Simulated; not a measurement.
# Hf3GeO8 at 5 levels of theory: results, times and hardware

The system is a crystal of composition Hf3GeO8. A run at the HSE06 level (12 atoms, 4×4×4 k mesh) took 96 s, on one NVIDIA H100 GPU and 2 threads of an AMD EPYC 7R13 (Zen 3).

Cell: 12 atoms, space group I-42m, edges of 6.299 Å, angles of 133.4°, 133.4° and 68°, 10.81 Å³ per atom. Single points with forces, stress and bands on a path, run with an electronic-structure code. Settings: no spin polarisation. Hardware for each run: one NVIDIA H100 GPU and 2 threads of an AMD EPYC 7R13 (Zen 3).
- PBE (plane waves to 420 eV with PAW; 8×8×8 mesh): 4.7 s; gap 4.69 eV, pressure 6.7 GPa, largest force 0.395 eV/Å
- r²SCAN (plane waves to 500 eV with PAW; 8×8×8 mesh; also fields on a grid): 8.9 s; gap 5.22 eV, pressure 0.0 GPa, largest force 0.000 eV/Å
- HSE06 (plane waves to 420 eV with PAW; 4×4×4 mesh; also fields on a grid): 96 s; gap 6.38 eV, pressure −0.3 GPa, largest force 0.079 eV/Å
- PBE0 (plane waves to 420 eV with PAW; 4×4×4 mesh): 90 s; gap 7.15 eV, pressure −0.3 GPa, largest force 0.088 eV/Å

No ratio to PBE is drawn for r²SCAN, HSE06 or PBE0, since the runs differ in settings.

Starting cell: 12 atoms, space group I-42m, edges of 6.360 Å, angles of 133.5°, 133.5° and 67.9°, 11.10 Å³ per atom. Relaxations of cell and atoms, computed with an electronic-structure code. Settings: a 6×6×6 k mesh; no spin polarisation. Each run used one NVIDIA H100 GPU and 2 threads of an AMD EPYC 7R13 (Zen 3).
- PBEsol (plane waves to 420 eV with PAW; also fields on a grid): 17 s; relaxed volume 10.73 Å³/atom, gap 4.60 eV
- r²SCAN (plane waves to 500 eV with PAW): 20 s; relaxed volume 10.81 Å³/atom, gap 5.22 eV

No ratio is drawn from the two times, since the runs differ in settings.

Each time is the wall time of a single run on a shared host, where other jobs can slow it. Other jobs may have used the GPU too. The program was a development build of December 2026, and later builds may differ in speed. Gaps are read on the k mesh, which can miss the band edges. Results belong to these settings; their convergence is not shown here.
